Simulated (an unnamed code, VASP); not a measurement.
# How long does r²SCAN take for SrMgH4?

The system is a crystal of composition SrMgH4. A relaxation of cell and atoms at the r²SCAN+rVV10 level (6 atoms, 8×8×8 k mesh) needed 70 min in VASP, with 1 MPI rank on an Intel Xeon.

Starting cell: 6 atoms, space group I-4, edges of 4.820 Å, angles of 97.8°, 97.8° and 136.9°, 11.86 Å³ per atom. Relaxation of cell and atoms, computed with VASP 6.6.1. Settings: plane waves to 660 eV with PAW (H, Mg, Sr_sv); an 8×8×8 k mesh; no spin polarisation. r²SCAN+rVV10 took 70 min with 1 MPI rank on an Intel Xeon. Result: relaxed volume 12.43 Å³/atom, gap 3.25 eV.

The time of r²SCAN+rVV10 includes a first relaxation with PBE, which took 8.1 min.

Starting cell: 6 atoms, space group P1, edges of 4.838, 4.750 and 4.833 Å, angles of 99.2°, 96.1° and 136.5°, 11.88 Å³ per atom. Relaxation of cell and atoms, run with the unnamed code. Settings: plane waves to 420 eV with PAW; a 6×6×6 k mesh; no spin polarisation. PBEsol result: relaxed volume 11.37 Å³/atom, gap 1.90 eV.

Each step of the r²SCAN+rVV10 run was launched with `mpirun -np 1 vasp_std > vasp.out`.

Times are wall-clock times, each measured once on a host shared with other jobs, which makes it rough. The unnamed code was a development build of December 2026. Gaps are read on the k mesh, which can miss the band edges. Results belong to these settings; their convergence is not shown here.
